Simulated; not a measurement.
# C3H12B2NP at 3 levels of theory: results, times and hardware

C3H12B2NP (SMILES BPB(N)C(C)C) has 19 atoms, and is taken here as neutral and with spin multiplicity 1. A run at the CCSD(T)/def2-SVP level (162 basis functions) needed 45 s, on 4 threads of an Arm Neoverse V1. Every run below took under a minute.

Neighbour distances include: B–P 1.82 to 1.92 Å, C–C 1.54 Å, B–N 1.40 Å, B–C 1.60 Å. Single points, run with an electronic-structure code. Each run used 4 threads of an Arm Neoverse V1.

| Method | Basis | Energy (hartree) | Correlation energy (hartree) | Wall time | Notes |
| --- | --- | --- | --- | --- | --- |
| MP2 | def2-TZVPP (396 functions) | −566.38764 | −1.10645 | 12 s | 11 frozen orbitals |
| CCSD(T) | def2-SVP (162 functions) | −565.94346 | −1.02202 | 45 s | 11 frozen orbitals |

No ratio is drawn from the two times, since the runs differ in settings.

Another geometry was used too. Neighbour distances include: B–P 1.81 to 1.88 Å, C–C 1.53 Å, B–N 1.39 Å, B–C 1.60 Å. Single point, run with an electronic-structure code. Settings: def2-SVP (162 functions); no search from other starts. r²SCAN-D4 took 2.3 s on 4 threads of an Arm Neoverse V1. Result: energy −566.95023 hartree.

The CCSD(T)/def2-SVP run was launched with `dft run input.yaml --threads 4 --pin off --max-ram 7830MiB --events-out events.jsonl --progress --plain --runs-dir runs`.

Each time is the wall time of a single run on a host shared with other jobs, which makes it rough. The program was a development build of December 2026, and later builds may differ in speed. Unless noted, its times include a search for a lower state from other starts. The results hold for the settings shown, and need not be converged.
